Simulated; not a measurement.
# How long does r²SCAN take for CH6GeN?

CH6GeN (SMILES [NH3+][CH2][GeH]) has 9 atoms, and is taken here with a charge of +1 and with spin multiplicity 1. A run at the r²SCAN-D4/def2-SVP level (90 basis functions) needed 1.6 s, on 2 threads of an Arm Neoverse V1. Every run below took under ten seconds.

Neighbour distances include: Ge–C 2.12 Å, C–N 1.50 Å, Ge–H 1.58 Å, N–H 1.03 Å. Single points, run with an electronic-structure code. Each run used 2 threads of an Arm Neoverse V1.

| Method | Basis | Energy (hartree) | Wall time | Notes |
| --- | --- | --- | --- | --- |
| r²SCAN-D4 | def2-SVP (90 functions) | −2172.77333 | 1.6 s | no search from other starts |
| HF | STO-3G (34 functions) | −2146.16718 | 0.16 s |  |

No cost ratio is given, since the runs differ in settings.

The r²SCAN-D4/def2-SVP run was launched with `dft run input.yaml --threads 2 --pin off --max-ram 4350MiB --events-out events.jsonl --progress --plain --runs-dir runs`.

Times are wall-clock times, each measured once on a shared host, where other jobs can slow it. The times of the program are those of a development build of December 2026. Unless noted, its times include a search for a lower state from other starts. Results belong to these settings; their convergence is not shown here.
